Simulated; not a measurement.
# C3H7N3Si at 3 levels of theory: results, times and hardware

C3H7N3Si (SMILES Nc1c[nH]nc1[SiH3]) has 14 atoms, and is taken here as neutral and with spin multiplicity 1. A run at the CCSD(T)/def2-SVP level (137 basis functions) finished in 13 s, on 2 threads of an Intel Xeon 6975P-C (Granite Rapids).

Neighbour distances include: Si–C 1.87 Å, N–N 1.33 Å, C–N 1.35 to 1.40 Å, C–C 1.39 to 1.43 Å. Single points, run with an electronic-structure code. Each one ran with 2 threads of an Intel Xeon 6975P-C (Granite Rapids).
- MP2 (def2-TZVPP, 326 functions; 11 frozen orbitals): 9.9 s; energy −571.25713 hartree, correlation energy −1.22290 hartree
- CCSD(T) (def2-SVP, 137 functions; 11 frozen orbitals): 13 s; energy −570.69499 hartree, correlation energy −1.08118 hartree

No ratio is drawn from the two times, since the runs differ in settings.

Another geometry was used too. Neighbour distances include: Si–C 1.87 Å, N–N 1.32 Å, C–N 1.33 to 1.39 Å, C–C 1.38 to 1.42 Å. Single point, run with an electronic-structure code. Settings: def2-SVP (137 functions); no search from other starts. r²SCAN-D4 took 1.5 s on 2 threads of an Intel Xeon 6975P-C (Granite Rapids). Result: energy −571.76745 hartree, HOMO–LUMO gap 4.56 eV.

The CCSD(T)/def2-SVP run was launched with `dft run input.yaml --threads 2 --pin off --max-ram 5220MiB --events-out events.jsonl --progress --plain --runs-dir runs`.

Each time is the wall time of a single run on a host shared with other jobs, which makes it rough. The times of the program are those of a development build of December 2026. Unless noted, its times include a search for a lower state from other starts. The results hold for the settings shown, and need not be converged.
